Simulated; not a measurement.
Timings for BSiNH5Cl: LDA, CCSD(T) and more

BSiNH5Cl (SMILES NB[SiH2]Cl) has 9 atoms, and is taken here as neutral and with spin multiplicity 1. A run at the CCSD(T)/def2-TZVPP level (216 basis functions) took 96 s, on 2 threads of an Arm Neoverse V2.

Neighbour distances include: Si–Cl 2.07 Å, B–Si 2.01 Å, B–N 1.38 Å, Si–H 1.49 Å. Single points, computed with an electronic-structure code. Hardware for each run: 2 threads of an Arm Neoverse V2.

Method     Basis                       Energy (hartree)  Correlation energy (hartree)  HOMO–LUMO gap (eV)  Dipole (D)  Wall time  Notes
LDA        def2-TZVPP (216 functions)  −829.02295        –                             4.46                –           1.6 s
BLYP-D4    def2-TZVPP (216 functions)  −832.40884        –                             4.70                –           2.8 s
B97M-V     def2-TZVPP (216 functions)  −832.24722        –                             5.19                –           13 s
r²SCAN-D4  def2-TZVPP (216 functions)  −832.33289        –                             5.16                3.61        6.5 s      also forces
BHLYP-D4   def2-TZVPP (216 functions)  −832.40468        –                             9.01                –           4.0 s
HSE06-D4   def2-TZVPP (216 functions)  −832.04884        –                             6.02                –           4.3 s
PBE0-D4    def2-TZVPP (216 functions)  −832.06858        –                             6.80                –           3.8 s
PBE-QIDH   def2-TZVPP (216 functions)  −831.88305        –                             –                   –           6.5 s      12 frozen orbitals
MP2        def2-QZVPP (404 functions)  −831.32359        −0.67735                      –                   –           23 s       12 frozen orbitals
RPA@PBE    def2-TZVPP (216 functions)  −831.65452        −1.08166                      –                   –           6.5 s      12 frozen orbitals
CCSD(T)    def2-TZVPP (216 functions)  −831.32504        −0.70455                      –                   –           96 s       12 frozen orbitals

At the same numerical settings on the same kind of machine, PBE-QIDH/def2-TZVPP took about 4.2 times as long as LDA/def2-TZVPP, RPA@PBE/def2-TZVPP about 4.2 times and CCSD(T)/def2-TZVPP about 62 times. No ratio to LDA/def2-TZVPP is drawn for r²SCAN-D4/def2-TZVPP or MP2/def2-QZVPP, since the runs differ in settings.

The CCSD(T)/def2-TZVPP run was launched with:
    dft run in.yaml --threads 2 --pin off --events-out ev --progress --plain --max-ram 4352MiB

Times are wall-clock times, each measured once on a host shared with other jobs, which makes it rough. The times of the program are those of a development build of December 2026. Unless noted, its times include a search for a lower state from other starts. Results belong to these settings; their convergence is not shown here.
